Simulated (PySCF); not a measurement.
# C5H9F3N2 at 2 levels of theory: results, times and hardware

C5H9F3N2 (SMILES CC(C)C(=NN)C(F)(F)F) has 19 atoms, and is taken here as neutral and with spin multiplicity 1. An NMR calculation at the PBE0/pcSseg-1 level (215 basis functions) needed 21 s in PySCF, on 1 thread of an AMD EPYC 9R45 (Zen 5). Every run below took under a minute.

Neighbour distances include: C–F 1.32 to 1.35 Å, N–N 1.33 Å, C–N 1.28 Å, C–C 1.51 to 1.53 Å. NMR calculations, computed with PySCF 2.14.0 (with in-house routines). Settings: pcSseg-1 (215 functions); density fitting. Each one ran with 1 thread of an AMD EPYC 9R45 (Zen 5).
- PBE0 (continuum solvent, cyclohexane): 21 s; mean C shielding 118.8 ppm, mean H shielding 28.95 ppm, HOMO–LUMO gap 6.75 eV
- ωB97X-D: 27 s; mean C shielding 118.5 ppm, mean H shielding 29.14 ppm, HOMO–LUMO gap 10.45 eV

No ratio is drawn from the two times, since the runs differ in settings.

Each time is the wall time of a single run on a shared host, where other jobs can slow it. The results hold for the settings shown, and need not be converged.
